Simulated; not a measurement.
# C6H8N2O3W at 9 levels of theory: results, times and hardware

C6H8N2O3W has 20 atoms, and is taken here as neutral and with spin multiplicity 3, which need not be its ground state. A run at the CCSD(T)/def2-SVP level (226 basis functions) took 47 s, on one NVIDIA H100 GPU and 2 threads of an AMD EPYC 7R13 (Zen 3), building on an earlier run.

Neighbour distances include: W–O 1.94 Å, W–N 1.81 to 1.96 Å, W–C 2.38 to 2.49 Å, N–O 1.20 Å. Single points, run with an electronic-structure code. Settings: unrestricted; no search from other starts; core potential; started from an earlier run. Each one ran with one NVIDIA H100 GPU and 2 threads of an AMD EPYC 7R13 (Zen 3).

| Method | Basis | Energy (hartree) | Correlation energy (hartree) | Wall time | Notes |
| --- | --- | --- | --- | --- | --- |
| PBE-D4 | def2-TZVP (429 functions) | −635.37755 | – | 4.5 s | density fitting |
| revPBE-D4 | def2-TZVP (429 functions) | −635.93442 | – | 5.5 s | density fitting |
| r²SCAN-D4 | def2-TZVP (429 functions) | −635.69411 | – | 6.5 s | density fitting |
| PBE0-D4 | def2-TZVP (429 functions) | −635.29628 | – | 3.6 s | density fitting |
| ωB97M-V | def2-TZVP (429 functions) | −635.62618 | – | 9.0 s | density fitting |
| B2PLYP | def2-TZVP (429 functions) | −635.35226 | – | 8.0 s | 11 frozen orbitals; density fitting |
| MP2 | def2-TZVP (429 functions) | −634.30200 | −2.41943 | 5.5 s | 11 frozen orbitals |
| RPA@PBE | def2-TZVP (429 functions) | −635.45813 | −3.78674 | 9.0 s | 11 frozen orbitals |
| CCSD(T) | def2-SVP (226 functions) | −633.33629 | −2.14082 | 47 s | 11 frozen orbitals |

No ratio to PBE-D4/def2-TZVP is drawn for the higher levels, because of different settings or a start from an earlier run. ⟨S²⟩ of the unrestricted determinant reaches 3.17, against 2.00 for a pure spin state. The T1 diagnostic reaches 0.049, so coupled cluster is less dependable here than usual.

The CCSD(T)/def2-SVP run was launched with `dft run in.yaml --threads 2 --pin off --events-out ev --progress --plain --max-ram 31744MiB --backend cuda --devices 0, --max-vram 18GiB`.

Each time is the wall time of a single run on a host shared with other jobs, which makes it rough. Other jobs may have used the GPU too. The program was a development build of December 2026, and later builds may differ in speed. The results hold for the settings shown, and need not be converged.
